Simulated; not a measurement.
Timings for C5H6OS2: HF and r²SCAN

C5H6OS2 (SMILES COc1sccc1S) has 14 atoms, and is taken here as neutral and with spin multiplicity 1. A run at the r²SCAN-D4/def2-SVP level (150 basis functions) needed 2.5 s, on 4 threads of an Arm Neoverse V1.

Neighbour distances include: C–S 1.73 to 1.76 Å, C–O 1.35 to 1.41 Å, C–C 1.35 to 1.42 Å, S–H 1.33 Å. Single points, computed with an electronic-structure code. Each run used 4 threads of an Arm Neoverse V1.

Method     Basis                     Energy (hartree)  Wall time  Notes
r²SCAN-D4  def2-SVP (150 functions)  −1065.06771       2.5 s      no search from other starts
HF         STO-3G (54 functions)     −1050.68490       0.24 s

No cost ratio is given, since the runs differ in settings.

The r²SCAN-D4/def2-SVP run was launched with:
    dft run input.yaml --threads 4 --pin off --max-ram 7830MiB --events-out events.jsonl --progress --plain --runs-dir runs

Times are wall-clock times, each measured once on a shared host, where other jobs can slow it. The times of the program are those of a development build of December 2026. Unless noted, its times include a search for a lower state from other starts. The results hold for the settings shown, and need not be converged.
